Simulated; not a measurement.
# C2H4FNaSi at 2 levels of theory: results, times and hardware

C2H4FNaSi has 9 atoms, and is taken here as neutral and with spin multiplicity 1. A run at the r²SCAN-D4/def2-SVP level (95 basis functions) needed 2.4 s, on 2 threads of an Intel Xeon at 2.7 GHz.

Neighbour distances include: Na–Si 3.23 Å, Si–F 1.67 Å, Si–C 1.74 Å, Na–C 2.34 Å. Single points, computed with an electronic-structure code. Each one ran with 2 threads of an Intel Xeon at 2.7 GHz.

| Method | Basis | Energy (hartree) | Wall time | Notes |
| --- | --- | --- | --- | --- |
| r²SCAN-D4 | def2-SVP (95 functions) | −629.78369 | 2.4 s | no search from other starts |
| HF | STO-3G (37 functions) | −620.47882 | 0.20 s |  |

No cost ratio is given, since the runs differ in settings.

The r²SCAN-D4/def2-SVP run was launched with `dft run input.yaml --threads 2 --pin off --max-ram 4350MiB --events-out events.jsonl --progress --plain --runs-dir runs`.

Times are wall-clock times, each measured once on a shared host, where other jobs can slow it. The times of the program are those of a development build of December 2026. Unless noted, its times include a search for a lower state from other starts. Results belong to these settings; their convergence is not shown here.
